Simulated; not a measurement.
# Timings for InSiH4OF3: HF and r²SCAN

InSiH4OF3 (SMILES F[SiH2][OH+][InH-]([F])[F]) has 10 atoms, and is taken here as neutral and with spin multiplicity 1. A run at the r²SCAN-D4/def2-SVP level (120 basis functions) took 1.4 s, on 2 threads of an Intel Xeon 6975P-C (Granite Rapids). Every run below took under ten seconds.

Neighbour distances include: In–F 1.96 Å, In–O 2.36 Å, Si–F 1.60 Å, Si–O 1.63 Å. Single points, computed with an electronic-structure code. Hardware for each run: 2 threads of an Intel Xeon 6975P-C (Granite Rapids).

| Method | Basis | Energy (hartree) | HOMO–LUMO gap (eV) | Wall time | Notes |
| --- | --- | --- | --- | --- | --- |
| r²SCAN-D4 | def2-SVP (120 functions) | −856.42545 | 6.38 | 1.4 s | no search from other starts; core potential |
| HF | STO-3G (60 functions) | −6338.82539 | – | 0.52 s |  |

No cost ratio is given, since the runs differ in settings.

The r²SCAN-D4/def2-SVP run was launched with `dft run input.yaml --threads 2 --pin off --max-ram 5220MiB --events-out events.jsonl --progress --plain --runs-dir runs`.

Times are wall-clock times, each measured once on a host shared with other jobs, which makes it rough. The program was a development build of December 2026, and later builds may differ in speed. Unless noted, its times include a search for a lower state from other starts. Results belong to these settings; their convergence is not shown here.
